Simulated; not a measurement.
# What BLYP and CCSD(T) cost for ZrH4S2O2

ZrH4S2O2 (SMILES [OH][Zr]([OH])([SH])[SH]) has 9 atoms, and is taken here as neutral and with spin multiplicity 1. A run at the CCSD(T)/def2-TZVPP level (258 basis functions) finished in 75 s, on 4 threads of an Intel Xeon 6975P-C (Granite Rapids). Every run below took under five minutes.

Neighbour distances: Zr–S 2.46 Å, Zr–O 1.90 Å, S–H 1.35 Å, O–H 0.95 Å. Single points, run with an electronic-structure code. Settings: core potential. Hardware for each run: 4 threads of an Intel Xeon 6975P-C (Granite Rapids).

| Method | Basis | Energy (hartree) | Correlation energy (hartree) | HOMO–LUMO gap (eV) | Dipole (D) | Wall time | Notes |
| --- | --- | --- | --- | --- | --- | --- | --- |
| BLYP-D4 | def2-TZVPP (258 functions) | −996.59743 | – | 3.88 | – | 1.6 s |  |
| revPBE-D4 | def2-TZVPP (258 functions) | −996.49795 | – | 3.94 | – | 1.6 s |  |
| B97M-V | def2-TZVPP (258 functions) | −996.39796 | – | 4.50 | – | 4.9 s |  |
| r²SCAN-D4 | def2-TZVPP (258 functions) | −996.53698 | – | 4.38 | 3.18 | 3.4 s | also forces |
| BHLYP-D4 | def2-TZVPP (258 functions) | −996.47147 | – | 8.01 | – | 2.4 s |  |
| HSE06-D4 | def2-TZVPP (258 functions) | −996.16485 | – | 5.19 | – | 2.8 s |  |
| PBE0-D4 | def2-TZVPP (258 functions) | −996.18786 | – | 5.96 | – | 2.8 s |  |
| B2PLYP | def2-TZVPP (258 functions) | −996.20157 | – | – | – | 4.0 s | 12 frozen orbitals |
| MP2 | def2-QZVPP (455 functions) | −995.34206 | −1.31682 | – | – | 12 s | 12 frozen orbitals |
| RPA@PBE | def2-TZVPP (258 functions) | −995.77204 | −1.86419 | – | – | 3.9 s | 12 frozen orbitals |
| CCSD(T) | def2-TZVPP (258 functions) | −995.26998 | −1.27859 | – | – | 75 s | 12 frozen orbitals |

With matching settings and hardware, B2PLYP/def2-TZVPP took about 2.6 times as long as BLYP-D4/def2-TZVPP, RPA@PBE/def2-TZVPP about 2.5 times and CCSD(T)/def2-TZVPP about 48 times. No ratio to BLYP-D4/def2-TZVPP is drawn for r²SCAN-D4/def2-TZVPP or MP2/def2-QZVPP, since the runs differ in settings.

The CCSD(T)/def2-TZVPP run was launched with `dft run in.yaml --threads 4 --pin off --events-out ev --progress --plain --max-ram 10444MiB`.

Each time is the wall time of a single run on a host shared with other jobs, which makes it rough. The times of the program are those of a development build of December 2026. Unless noted, its times include a search for a lower state from other starts. Results belong to these settings; their convergence is not shown here.
